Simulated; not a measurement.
The cost of calculations on WIn2Se3

The system is a crystal of composition WIn2Se3. A run at the r²SCAN level (12 atoms, 6×6×6 k mesh) took 6.9 min, on 1 thread of an Intel Xeon at 2.7 GHz. Every run below took under ten minutes.

Cell: 12 atoms, space group P6_3/mcm, edges of 7.646, 7.646 and 6.232 Å, angles of 90°, 90° and 120°, 26.30 Å³ per atom. Single points with forces, stress and populations, computed with an electronic-structure code. Settings: a 6×6×6 k mesh; spin-polarised. Hardware for each run: 1 thread of an Intel Xeon at 2.7 GHz.

Method  Basis        Gap (eV)  Pressure (GPa)  Net moment (μB)  Wall time  Notes
PBE     PAW, 420 eV  none      0.0             2.57             9.0 min    also bands on a path, DOS and fields on a grid
r²SCAN  PAW, 500 eV  none      −1.1            2.70             6.9 min

No ratio is drawn from the two times, since the runs differ in settings.

The r²SCAN run was launched with:
    dft run input.yaml --threads 1 --pin off --max-ram 2560MiB --backend cpu --events-out ev --progress --plain --runs-dir out

Each time is the wall time of a single run on a shared host, where other jobs can slow it. The program was a development build of December 2026, and later builds may differ in speed. With spin, its times can include a search for a lower state. Some runs may not have reached the lowest state. Results belong to these settings; their convergence is not shown here.
